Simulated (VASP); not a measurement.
What PBE and r²SCAN cost for MoCo14

The system is a slab of composition MoCo14. A run at the r²SCAN level (15 atoms, 9×9×1 k mesh) took 2.4 h in VASP, with 1 MPI rank on an AMD EPYC (Zen 5).

Cell: 15 atoms, edges of 4.289, 4.289 and 19.993 Å, angles of 90°, 90° and 120°. Single point with forces, stress, populations and fields on a grid, computed with VASP 6.6.1. Settings: plane waves to 580 eV with PAW (Co, Mo_sv); a 9×9×1 k mesh; spin-polarised. r²SCAN took 2.4 h with 1 MPI rank on an AMD EPYC (Zen 5). Result: no gap, largest force 0.018 eV/Å, net moment 23.17 μB.

The time of r²SCAN includes a first step with PBE, which took 46 min.

Another structure of this composition: 15 atoms, edges of 4.322, 4.322 and 20.053 Å, angles of 90°, 90° and 120°. Single point with forces, stress and populations, run with VASP 6.6.1. Settings: plane waves to 520 eV with PAW (Co, Mo_sv); a 9×9×1 k mesh; spin-polarised. PBE took 41 min with 1 MPI rank on an AMD EPYC (Zen 5). Result: no gap, largest force 0.028 eV/Å, net moment 20.04 μB.

Each step of the r²SCAN run was launched with:
    mpirun -np 1 vasp_std > vasp.out

Each time is the wall time of a single run on a host shared with other jobs, which makes it rough. The results hold for the settings shown, and need not be converged.
